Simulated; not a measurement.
# How long does r²SCAN take for C7H5Br?

C7H5Br (SMILES C#CC1=CC=CC1Br) has 13 atoms, and is taken here as neutral and with spin multiplicity 1. A run at the r²SCAN-D4/def2-SVP level (155 basis functions) finished in 3.6 s, on 2 threads of an Arm Neoverse V2. Every run below took under ten seconds.

Neighbour distances: C–Br 1.97 Å, C–C 1.20 to 1.51 Å, C–H 1.05 to 1.09 Å. Single points, run with an electronic-structure code. Hardware for each run: 2 threads of an Arm Neoverse V2.
- r²SCAN-D4 (def2-SVP, 155 functions; no search from other starts): 3.6 s; energy −2843.12479 hartree, HOMO–LUMO gap 2.82 eV
- HF (STO-3G, 58 functions): 0.38 s; energy −2809.27123 hartree

No ratio is drawn from the two times, since the runs differ in settings.

The r²SCAN-D4/def2-SVP run was launched with `dft run input.yaml --threads 2 --pin off --max-ram 5220MiB --events-out events.jsonl --progress --plain --runs-dir runs`.

Times are wall-clock times, each measured once on a host shared with other jobs, which makes it rough. The program was a development build of December 2026, and later builds may differ in speed. Unless noted, its times include a search for a lower state from other starts. Results belong to these settings; their convergence is not shown here.
